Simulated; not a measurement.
# Sr8Ti8NO23: results and run times by method

The system is a supercell of composition Sr8Ti8NO23 with a charge of −1 per cell. A run at the HSE06 level (40 atoms, 1×1×1 shifted k mesh) finished in 6.7 s, on one NVIDIA GB200 GPU and 8 threads of an Arm Neoverse V2. Every run below took under a minute.

Cell: 40 atoms, edges of 7.783 Å, angles of 90°, 11.79 Å³ per atom. Single points with forces, populations and analysis of states, computed with an electronic-structure code. Settings: a 1×1×1 shifted k mesh; no spin polarisation; symmetry off.

| Method | Basis | Gap (eV) | Largest force (eV/Å) | Wall time | Hardware |
| --- | --- | --- | --- | --- | --- |
| PBE | PAW, 420 eV | 2.18 | 0.059 | 18 s | 2 threads, AMD EPYC 7R13 (Zen 3) |
| r²SCAN | PAW, 500 eV | 2.46 | 0.132 | 36 s | 2 threads, AMD EPYC 7R13 (Zen 3) |
| HSE06 | PAW, 420 eV | 3.50 | 0.265 | 6.7 s | 1 × NVIDIA GB200 + 8 threads, Arm Neoverse V2 |
| PBE0 | PAW, 420 eV | 4.27 | 0.280 | 17 s | 1 × NVIDIA H100 + 2 threads, AMD EPYC 7R13 (Zen 3) |

No ratio to PBE is drawn for r²SCAN, HSE06 or PBE0, since the runs differ in hardware or settings. The gap is 1.32 eV wider with HSE06 than with PBE.

The HSE06 run was launched with `dft run in.yaml --threads 8 --pin off --max-ram 118750MiB --runs-dir r --events-out ev --progress --plain --backend cuda --devices 0, --max-vram 170GiB`.

Each time is the wall time of a single run on a shared host, where other jobs can slow it. Other jobs may have used the GPU too. The times of the program are those of a development build of December 2026. Gaps lie between the cell's highest filled and lowest empty level on the k mesh. The 1×1×1 mesh is coarse, and a denser one would cost more. The results hold for the settings shown, and need not be converged.
